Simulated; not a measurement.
Rb2SnCl6 at 2 levels of theory: results, times and hardware

The system is a crystal of composition Rb2SnCl6. A relaxation of cell and atoms at the r²SCAN+rVV10 level (9 atoms, 6×6×4 k mesh) needed 3.9 min, on 4 threads of an Intel Xeon Platinum 8488C (Sapphire Rapids). Every run below took under five minutes.

Starting cell: 9 atoms, space group C2/m, edges of 8.008, 8.008 and 9.881 Å, angles of 104°, 104° and 28.9°, 32.91 Å³ per atom. Relaxation of cell and atoms, run with an electronic-structure code. Further output: fields on a grid. Settings: plane waves to 500 eV with PAW; a 6×6×4 k mesh; no spin polarisation. r²SCAN+rVV10 took 3.9 min on 4 threads of an Intel Xeon Platinum 8488C (Sapphire Rapids). Result: relaxed volume 32.02 Å³/atom, gap 0.37 eV.

Starting cell: 9 atoms, space group C2/m, edges of 6.767, 6.767 and 9.136 Å, angles of 102.3°, 102.3° and 40.1°, 29.15 Å³ per atom. Relaxation of cell and atoms, computed with an electronic-structure code. Settings: plane waves to 420 eV with PAW; a 6×6×2 k mesh; no spin polarisation. PBEsol took 2.4 min on 4 threads of an Intel Xeon Platinum 8488C (Sapphire Rapids). Result: relaxed volume 32.91 Å³/atom, gap 0.34 eV.

The r²SCAN+rVV10 run was launched with:
    dft run input.yaml --threads 4 --pin off --max-ram 4608MiB --backend cpu --events-out ev --progress --plain --runs-dir out

Each time is the wall time of a single run on a host shared with other jobs, which makes it rough. The times of the program are those of a development build of December 2026. Gaps are read on the k mesh, which can miss the band edges. The results hold for the settings shown, and need not be converged.
